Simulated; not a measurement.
# Zn31Se33 at 2 levels of theory: results, times and hardware

The system is a supercell of composition Zn31Se33 with a charge of +2 per cell. A run at the HSE06 level (64 atoms, 1×1×1 shifted k mesh) needed 42 s, on one NVIDIA GB200 GPU and 8 threads of an Arm Neoverse V2. Every run below took under a minute.

Cell: 64 atoms, edges of 11.267 Å, angles of 90°, 22.35 Å³ per atom. Single point with forces, populations and analysis of states, computed with an electronic-structure code. Settings: plane waves to 420 eV with PAW; a 1×1×1 shifted k mesh; no spin polarisation; symmetry off. HSE06 took 42 s on one NVIDIA GB200 GPU and 8 threads of an Arm Neoverse V2. Result: gap 1.76 eV, largest force 0.336 eV/Å.

Starting cell: 64 atoms, edges of 11.267 Å, angles of 90°, 22.35 Å³ per atom. Its atoms' positions may differ from those above. Relaxation of the atoms, run with an electronic-structure code. Further output: populations. Settings: plane waves to 420 eV with PAW; a 1×1×1 shifted k mesh; no spin polarisation; symmetry off. PBEsol took 4.9 s on one NVIDIA GB200 GPU and 8 threads of an Arm Neoverse V2. Result: gap 1.09 eV.

The HSE06 run was launched with `dft run in.yaml --threads 8 --pin off --max-ram 118750MiB --runs-dir r --events-out ev --progress --plain --backend cuda --devices 0, --max-vram 170GiB`.

Times are wall-clock times, each measured once on a host shared with other jobs, which makes it rough. Other jobs may have used the GPU too. The times of the program are those of a development build of December 2026. Gaps lie between the cell's highest filled and lowest empty level on the k mesh. The results hold for the settings shown, and need not be converged.
